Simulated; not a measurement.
# What HF and r²SCAN cost for CH2AlGaSi

CH2AlGaSi (SMILES [CH]1=[Si-][Ga+][AlH]1) has 6 atoms, and is taken here as neutral and with spin multiplicity 1. A run at the r²SCAN-D4/def2-SVP level (92 basis functions) took 1.9 s, on 2 threads of an Arm Neoverse V1. Every run below took under ten seconds.

Neighbour distances include: Ga–Si 2.58 Å, Ga–Al 2.58 Å, Si–C 1.78 Å, Al–C 2.04 Å. Single points, computed with an electronic-structure code. Hardware for each run: 2 threads of an Arm Neoverse V1.
- r²SCAN-D4 (def2-SVP, 92 functions; no search from other starts): 1.9 s; energy −2495.47952 hartree
- HF (STO-3G, 43 functions): 1.8 s; energy −2463.85089 hartree

No ratio is drawn from the two times, since the runs differ in settings.

The r²SCAN-D4/def2-SVP run was launched with `dft run input.yaml --threads 2 --pin off --max-ram 4350MiB --events-out events.jsonl --progress --plain --runs-dir runs`.

Times are wall-clock times, each measured once on a host shared with other jobs, which makes it rough. The times of the program are those of a development build of December 2026. Unless noted, its times include a search for a lower state from other starts. Results belong to these settings; their convergence is not shown here.
